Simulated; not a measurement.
# The cost of calculations on C4H2ClNO3

C4H2ClNO3 (SMILES O=C(O)c1cnc(Cl)o1) has 11 atoms, and is taken here as neutral and with spin multiplicity 3, which need not be its ground state. A run at the PBE0/def2-SVPD level (212 basis functions) finished in 11 s, on 4 threads of an Arm Neoverse V2. Every run below took under a minute.

Neighbour distances include: C–Cl 1.69 Å, C–O 1.21 to 1.37 Å, C–N 1.30 to 1.37 Å, C–C 1.37 to 1.46 Å. Single point, computed with an electronic-structure code. Settings: def2-SVPD (212 functions); unrestricted. PBE0 took 11 s on 4 threads of an Arm Neoverse V2. Result: energy −893.06969 hartree.

Another geometry was used too. Neighbour distances include: C–Cl 1.68 Å, C–O 1.20 to 1.36 Å, C–N 1.30 to 1.36 Å, C–C 1.37 to 1.47 Å. Single point, run with an electronic-structure code. Settings: def2-SVP (140 functions); unrestricted; no search from other starts. r²SCAN-D4 took 3.9 s on 4 threads of an Arm Neoverse V2. Result: energy −893.40508 hartree.

The PBE0/def2-SVPD run was launched with `dft run input.yaml --threads 4 --pin off --max-ram 7830MiB --events-out events.jsonl --progress --plain --runs-dir runs`.

Times are wall-clock times, each measured once on a shared host, where other jobs can slow it. The program was a development build of December 2026, and later builds may differ in speed. Unless noted, its times include a search for a lower state from other starts. The results hold for the settings shown, and need not be converged.
